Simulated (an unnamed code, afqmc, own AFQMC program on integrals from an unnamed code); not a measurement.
# What PBE and CCSDT(Q) cost for GaH3Se

GaH3Se has 5 atoms, and is taken here as neutral and with spin multiplicity 3, which need not be its ground state. A run at the CCSDT(Q)/cc-pVDZ level (69 basis functions) needed 1.9 min in the unnamed code, on 1 thread of an AMD EPYC 7R13 (Zen 3).

Neighbour distances: Ga–Se 2.32 Å, Se–H 1.47 Å, Ga–H 1.56 Å. Single points, computed with the unnamed code. Settings: unrestricted. Each one ran with 1 thread of an AMD EPYC 7R13 (Zen 3).

| Method | Basis | Energy (hartree) | Correlation energy (hartree) | Wall time | Notes |
| --- | --- | --- | --- | --- | --- |
| PBE | cc-pVDZ (69 functions) | −4327.34847 | – | 25 s |  |
| r²SCAN | cc-pVDZ (69 functions) | −4327.98325 | – | 54 s |  |
| B3LYP | cc-pVDZ (69 functions) | −4328.09315 | – | 46 s |  |
| PBE0 | cc-pVDZ (69 functions) | −4327.46801 | – | 14 s |  |
| ωB97M-V | cc-pVDZ (69 functions) | −4327.75358 | – | 18 s |  |
| B2PLYP | cc-pVDZ (69 functions) | −4327.15017 | – | 9.5 s | 28 frozen orbitals |
| CCSD(T) | def2-TZVPP (138 functions) | −4324.98381 | −0.26236 | 2.6 min | 28 frozen orbitals |
| CCSDT(Q) | cc-pVDZ (69 functions) | −4324.86211 | −0.20953 | 1.9 min | 28 frozen orbitals |

No ratio to PBE/cc-pVDZ is drawn for the higher levels, because of different settings or searches for a lower state.

The geometry is the same as above. Single point, computed with afqmc (an in-house AFQMC program). Settings: cc-pVDZ (69 functions); unrestricted; 12 correlated electrons; integrals made beforehand. AFQMC/HF (phaseless, with the HF trial state; statistical error 1.54 millihartree) result: energy −4324.86231 hartree.

The CCSDT(Q)/cc-pVDZ run was launched with `dft run in.yaml --threads 1 --pin off --events-out ev --progress --plain --max-ram 1843MiB`.

Times are wall-clock times, each measured once on a shared host, where other jobs can slow it. The times of the unnamed code are those of a development build of December 2026. Unless noted, its times include a search for a lower state from other starts. The results hold for the settings shown, and need not be converged.
